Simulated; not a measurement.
# How long does RPA@HF take for Si20H28?

Si20H28 has 48 atoms, and is taken here with a charge of −1 and with spin multiplicity 2. A run at the RPA@HF/6-31G* level (416 basis functions) needed 15 s, on one NVIDIA H100 GPU and 2 threads of an AMD EPYC 7R13 (Zen 3).

Neighbour distances: Si–Si 2.35 to 2.36 Å, Si–H 1.51 Å. Single points, run with an electronic-structure code. Settings: unrestricted; no search from other starts; density fitting. Hardware for each run: one NVIDIA H100 GPU and 2 threads of an AMD EPYC 7R13 (Zen 3).

| Method | Basis | Energy (hartree) | Correlation energy (hartree) | Wall time | Notes |
| --- | --- | --- | --- | --- | --- |
| PBE-D4 | def2-SVP (500 functions) | −5802.24077 | – | 10 s | started from an earlier run |
| PBE0-D4 | def2-SVP (500 functions) | −5802.83156 | – | 16 s |  |
| r²SCAN0-D4 | def2-SVP (500 functions) | −5804.61408 | – | 18 s | started from an earlier run |
| RPA@HF | 6-31G* (416 functions) | −5807.65027 | −2.04330 | 15 s | 100 frozen orbitals; scalar-relativistic |

No ratio to PBE-D4/def2-SVP is drawn for PBE0-D4/def2-SVP, r²SCAN0-D4/def2-SVP or RPA@HF/6-31G*, because of different settings or a start from an earlier run. The highest filled level lies above zero in at least one run, where the extra charge is then held only by the finite basis.

The RPA@HF/6-31G* run was launched with `dft run in.yaml --threads 2 --pin off --events-out ev --progress --plain --max-ram 20480MiB --backend cuda --devices 0, --max-vram 18GiB`.

Each time is the wall time of a single run on a shared host, where other jobs can slow it. Other jobs may have used the GPU too. The program was a development build of December 2026, and later builds may differ in speed. Results belong to these settings; their convergence is not shown here.
